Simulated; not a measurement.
# NHSeO at 2 levels of theory: results, times and hardware

NHSeO (SMILES ON=[Se]) has 4 atoms, and is taken here as neutral and with spin multiplicity 1. A run at the r²SCAN-D4/def2-SVP level (65 basis functions) took 2.4 s, on 1 thread of an AMD EPYC (Zen 3).

Neighbour distances: N–Se 1.68 Å, N–O 1.37 Å, O–H 0.97 Å. Single points, computed with an electronic-structure code. Each one ran with 1 thread of an AMD EPYC (Zen 3).

| Method | Basis | Energy (hartree) | Wall time | Notes |
| --- | --- | --- | --- | --- |
| r²SCAN-D4 | def2-SVP (65 functions) | −2531.55997 | 2.4 s | no search from other starts |
| HF | STO-3G (29 functions) | −2501.61435 | 0.30 s |  |

No cost ratio is given, since the runs differ in settings.

The r²SCAN-D4/def2-SVP run was launched with `dft run input.yaml --threads 1 --pin off --max-ram 2610MiB --events-out events.jsonl --progress --plain --runs-dir runs`.

Times are wall-clock times, each measured once on a shared host, where other jobs can slow it. The times of the program are those of a development build of December 2026. Unless noted, its times include a search for a lower state from other starts. Results belong to these settings; their convergence is not shown here.
